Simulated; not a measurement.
How long does HSE06 take for B27P27F?

The system is a supercell of composition B27P27F with a charge of −1 per cell. A run at the HSE06 level (55 atoms, 1×1×1 shifted k mesh) took 37 s, on 8 threads of an Arm Neoverse V2. Every run below took under a minute.

Cell: 55 atoms, edges of 9.648 Å, angles of 60°, 11.55 Å³ per atom. Single points with forces, computed with an electronic-structure code. Settings: no spin polarisation. Each one ran with 8 threads of an Arm Neoverse V2.

Method  Basis                         k mesh         Gap (eV)  Largest force (eV/Å)  Wall time
PBE     PAW (an earlier set), 420 eV  2×2×2 shifted  1.72      0.208                 13 s
r²SCAN  PAW (an earlier set), 500 eV  1×1×1 shifted  1.99      0.042                 6.9 s
HSE06   PAW (an earlier set), 420 eV  1×1×1 shifted  2.68      0.098                 37 s

No ratio to PBE is drawn for r²SCAN or HSE06, since the runs differ in settings.

The HSE06 run was launched with:
    dft run input.yaml --threads 8 --pin off --max-ram 18841MiB --backend cpu --events-out ev --progress --plain --runs-dir out

Times are wall-clock times, each measured once on a shared host, where other jobs can slow it. The times of the program are those of a development build of December 2026. Gaps lie between the cell's highest filled and lowest empty level on the k mesh. The 1×1×1 mesh is coarse, and a denser one would cost more. The results hold for the settings shown, and need not be converged.
